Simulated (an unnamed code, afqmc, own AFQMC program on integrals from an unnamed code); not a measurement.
# How long does CCSDT(Q) take for AlH3Cl?

AlH3Cl has 5 atoms, and is taken here as neutral and with spin multiplicity 2. A run at the CCSDT(Q)/cc-pVDZ level (51 basis functions) took 46 s in the unnamed code, on 1 thread of an Arm Neoverse V1. Every run below took under a minute.

Neighbour distances: Al–H 1.48 to 1.59 Å. No bond of normal length joins AlH3 and Cl, which come within 1.87 Å. The geometry need not be a minimum. Single points, run with the unnamed code. Each run used 1 thread of an Arm Neoverse V1.

| Method | Basis | Energy (hartree) | Correlation energy (hartree) | Dipole (D) | Wall time | Notes |
| --- | --- | --- | --- | --- | --- | --- |
| BLYP | cc-pVDZ (51 functions) | −704.33546 | – | – | 1.5 s | unrestricted |
| PBE | cc-pVDZ (51 functions) | −704.00458 | – | – | 1.4 s | unrestricted |
| r²SCAN | cc-pVDZ (51 functions) | −704.27984 | – | 2.82 | 3.8 s | unrestricted; also forces |
| HF | cc-pVDZ (51 functions) | −703.08914 | – | – | 1.2 s | unrestricted |
| B3LYP | cc-pVDZ (51 functions) | −704.38683 | – | – | 2.1 s | unrestricted |
| BHLYP | cc-pVDZ (51 functions) | −704.34509 | – | – | 2.0 s | unrestricted |
| PBE0 | cc-pVDZ (51 functions) | −704.06976 | – | 2.56 | 2.5 s | unrestricted; also forces |
| B2PLYP | cc-pVDZ (51 functions) | −704.06767 | – | – | 2.3 s | 10 frozen orbitals; unrestricted |
| MP2 | cc-pVDZ (51 functions) | −703.28761 | −0.19847 | – | 0.93 s | 10 frozen orbitals; unrestricted |
| RPA@PBE | cc-pVDZ (51 functions) | −703.46094 | −0.39845 | – | 2.3 s | 10 frozen orbitals; unrestricted |
| MRCISD+Q(3,3) | cc-pVDZ (51 functions) | −703.33058 | – | – | 2.8 s | frozen core; restricted open-shell |
| CCSD(T) | cc-pVDZ (51 functions) | −703.33049 | −0.24135 | – | 7.5 s | 10 frozen orbitals; unrestricted; also forces |
| CCSDT(Q) | cc-pVDZ (51 functions) | −703.33148 | −0.24234 | – | 46 s | 10 frozen orbitals; unrestricted |
| full CI | STO-3G (21 functions) | −695.30805 | – | – | 1.3 s | 10 frozen orbitals; restricted open-shell; also forces |

No ratio to PBE/cc-pVDZ is drawn for the higher levels, because of different settings or searches for a lower state. CCSDT(Q)/cc-pVDZ lies 0.99 millihartree below CCSD(T)/cc-pVDZ.

Another geometry was used too. Neighbour distances: Al–H 1.59 Å. No bond of normal length joins AlH3 and Cl, which come within 1.76 Å. The geometry need not be a minimum. Single point, run with afqmc (an in-house AFQMC program). Settings: cc-pVTZ (110 functions); unrestricted; 13 correlated electrons; integrals made beforehand; AFQMC/HF (phaseless, with the HF trial state; statistical error 1.03 millihartree) on one NVIDIA H100 GPU and 2 threads of an AMD EPYC 7R13 (Zen 3). Result: energy −703.44540 hartree.

The CCSDT(Q)/cc-pVDZ run was launched with `dft run in.yaml --threads 1 --pin off --events-out ev --progress --plain --max-ram 2393MiB`.

Each time is the wall time of a single run on a shared host, where other jobs can slow it. The times of the unnamed code are those of a development build of December 2026. Unless noted, its times include a search for a lower state from other starts. The results hold for the settings shown, and need not be converged.
